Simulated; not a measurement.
# The cost of calculations on CH3SiSn

CH3SiSn has 6 atoms, and is taken here with a charge of +1 and with spin multiplicity 1. A run at the r²SCAN-D4/def2-SVP level (73 basis functions) took 1.0 s, on 2 threads of an Arm Neoverse V2. Every run below took under ten seconds.

Neighbour distances include: Sn–Si 3.12 Å, Sn–C 2.53 Å, Si–C 1.81 Å, Sn–H 1.84 Å. Single points, run with an electronic-structure code. Each run used 2 threads of an Arm Neoverse V2.
- r²SCAN-D4 (def2-SVP, 73 functions; no search from other starts; core potential): 1.0 s; energy −543.24821 hartree
- HF (STO-3G, 44 functions): 0.26 s; energy −6287.78728 hartree

No cost ratio is given, since the runs differ in settings.

The r²SCAN-D4/def2-SVP run was launched with `dft run input.yaml --threads 2 --pin off --max-ram 4350MiB --events-out events.jsonl --progress --plain --runs-dir runs`.

Times are wall-clock times, each measured once on a shared host, where other jobs can slow it. The program was a development build of December 2026, and later builds may differ in speed. Unless noted, its times include a search for a lower state from other starts. The results hold for the settings shown, and need not be converged.
